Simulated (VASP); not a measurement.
# Timings for Mg7F16: PBE and r²SCAN

The system is a supercell of composition Mg7F16. A run at the r²SCAN level (23 atoms, 3×3×3 k mesh) finished in 33 min in VASP, with 1 MPI rank on an Intel Xeon.

Cell: 23 atoms, edges of 6.567, 6.567 and 6.130 Å, angles of 90°, 11.49 Å³ per atom. Single point with forces, stress, populations and fields on a grid, computed with VASP 6.6.1. Settings: plane waves to 520 eV with PAW (F, Mg); a 3×3×3 shifted k mesh; spin-polarised. PBE took 8.3 min with 1 MPI rank on an AMD EPYC (Zen 5). Result: no gap, pressure 1.8 GPa, largest force 0.616 eV/Å, net moment 2.00 μB.

The forces show that the atoms are well away from equilibrium.

Another structure of this composition: 23 atoms, edges of 6.630, 6.630 and 6.188 Å, angles of 90°, 11.82 Å³ per atom. Single point with forces, stress and populations, run with VASP 6.6.1. Settings: plane waves to 580 eV with PAW (F, Mg); a 3×3×3 k mesh; spin-polarised. r²SCAN took 33 min with 1 MPI rank on an Intel Xeon. Result: no gap, pressure −3.4 GPa, largest force 0.973 eV/Å, net moment 1.94 μB.

The forces show that the atoms are well away from equilibrium. The time of r²SCAN includes a first step with PBE, which took 10 min.

Each step of the r²SCAN run was launched with `mpirun -np 1 vasp_std > vasp.out`.

Each time is the wall time of a single run on a shared host, where other jobs can slow it. Results belong to these settings; their convergence is not shown here.
